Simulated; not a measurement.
# What LDA and CCSD(T) cost for C2H4BClO

C2H4BClO (SMILES OB1CC1Cl) has 9 atoms, and is taken here as neutral and with spin multiplicity 1. A run at the CCSD(T)/def2-TZVPP level (222 basis functions) finished in 2.4 min, on 2 threads of an Arm Neoverse V1.

Neighbour distances include: C–Cl 1.76 Å, B–O 1.33 Å, C–C 1.56 Å, B–C 1.52 to 1.53 Å. Single points, computed with an electronic-structure code. Each run used 2 threads of an Arm Neoverse V1.

| Method | Basis | Energy (hartree) | Correlation energy (hartree) | HOMO–LUMO gap (eV) | Dipole (D) | Wall time | Notes |
| --- | --- | --- | --- | --- | --- | --- | --- |
| LDA | def2-TZVPP (222 functions) | −635.95135 | – | 3.90 | – | 1.8 s |  |
| BLYP-D4 | def2-TZVPP (222 functions) | −638.92840 | – | 4.08 | – | 3.3 s |  |
| B97M-V | def2-TZVPP (222 functions) | −638.85441 | – | 4.71 | – | 14 s |  |
| r²SCAN-D4 | def2-TZVPP (222 functions) | −638.85036 | – | 4.57 | 1.77 | 7.5 s | also forces |
| HSE06-D4 | def2-TZVPP (222 functions) | −638.60809 | – | 5.57 | – | 4.6 s |  |
| LC-ωPBE | def2-TZVPP (222 functions) | −638.73831 | – | 11.51 | – | 3.7 s |  |
| PBE0-D4 | def2-TZVPP (222 functions) | −638.62592 | – | 6.36 | – | 4.2 s |  |
| B2PLYP | def2-TZVPP (222 functions) | −638.70358 | – | – | – | 8.0 s | 9 frozen orbitals |
| MP2 | def2-QZVPP (418 functions) | −638.13197 | −0.91721 | – | – | 28 s | 9 frozen orbitals |
| RPA@PBE | def2-TZVPP (222 functions) | −638.51154 | −1.36823 | – | – | 8.5 s | 9 frozen orbitals |
| CCSD(T) | def2-TZVPP (222 functions) | −638.11914 | −0.92529 | – | – | 2.4 min | 9 frozen orbitals |

At the same numerical settings on the same kind of machine, B2PLYP/def2-TZVPP took about 4.6 times as long as LDA/def2-TZVPP, RPA@PBE/def2-TZVPP about 4.9 times and CCSD(T)/def2-TZVPP about 84 times. No ratio to LDA/def2-TZVPP is drawn for r²SCAN-D4/def2-TZVPP or MP2/def2-QZVPP, since the runs differ in settings.

The CCSD(T)/def2-TZVPP run was launched with `dft run in.yaml --threads 2 --pin off --events-out ev --progress --plain --max-ram 4352MiB`.

Times are wall-clock times, each measured once on a shared host, where other jobs can slow it. The times of the program are those of a development build of December 2026. Unless noted, its times include a search for a lower state from other starts. The results hold for the settings shown, and need not be converged.
